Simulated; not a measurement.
# GaAlBSiH3: results and run times by method

GaAlBSiH3 has 7 atoms, and is taken here as neutral and with spin multiplicity 1. A run at the CCSD(T)/def2-SVP level (97 basis functions) took 7.5 s, on 1 thread of an Arm Neoverse V2. Every run below took under ten seconds.

Neighbour distances include: Ga–B 2.15 Å, B–Si 1.85 Å, Al–B 1.94 Å, Si–H 1.49 to 1.50 Å. Single points, run with an electronic-structure code. Each run used 1 thread of an Arm Neoverse V2.

| Method | Basis | Energy (hartree) | Correlation energy (hartree) | Wall time | Notes |
| --- | --- | --- | --- | --- | --- |
| MP2 | def2-TZVPP (205 functions) | −2480.95303 | −0.50837 | 8.1 s | 20 frozen orbitals |
| CCSD(T) | def2-SVP (97 functions) | −2480.48319 | −0.49706 | 7.5 s | 20 frozen orbitals |

No cost ratio is given, since the runs differ in settings.

The CCSD(T)/def2-SVP run was launched with `dft run input.yaml --threads 1 --pin off --max-ram 2610MiB --events-out events.jsonl --progress --plain --runs-dir runs`.

Times are wall-clock times, each measured once on a host shared with other jobs, which makes it rough. The program was a development build of December 2026, and later builds may differ in speed. Unless noted, its times include a search for a lower state from other starts. Results belong to these settings; their convergence is not shown here.
